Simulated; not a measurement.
# C10H24Si at 3 levels of theory: results, times and hardware

C10H24Si has 35 atoms, and is taken here with a charge of +1 and with spin multiplicity 2. A run at the PBE0-D4/def2-SVP level (278 basis functions) took 45 s, on 4 threads of an Arm Neoverse V1. Every run below took under a minute.

Neighbour distances: Si–C 1.90 to 1.95 Å, C–C 1.54 Å, C–H 1.11 Å. Single points, run with an electronic-structure code. Settings: def2-SVP (278 functions); unrestricted; no search from other starts. Each run used 4 threads of an Arm Neoverse V1.
- BLYP-D4 (started from an earlier run): 13 s; energy −684.13825 hartree
- PBE-D4 (started from an earlier run): 13 s; energy −683.66830 hartree
- PBE0-D4: 45 s; energy −683.77443 hartree

No ratio to PBE-D4 is drawn for PBE0-D4, since the runs differ in settings.

The PBE0-D4 run was launched with `dft run in.yaml --threads 4 --pin off --events-out ev --progress --plain --max-ram 6963MiB`.

Times are wall-clock times, each measured once on a host shared with other jobs, which makes it rough. The program was a development build of December 2026, and later builds may differ in speed. Results belong to these settings; their convergence is not shown here.
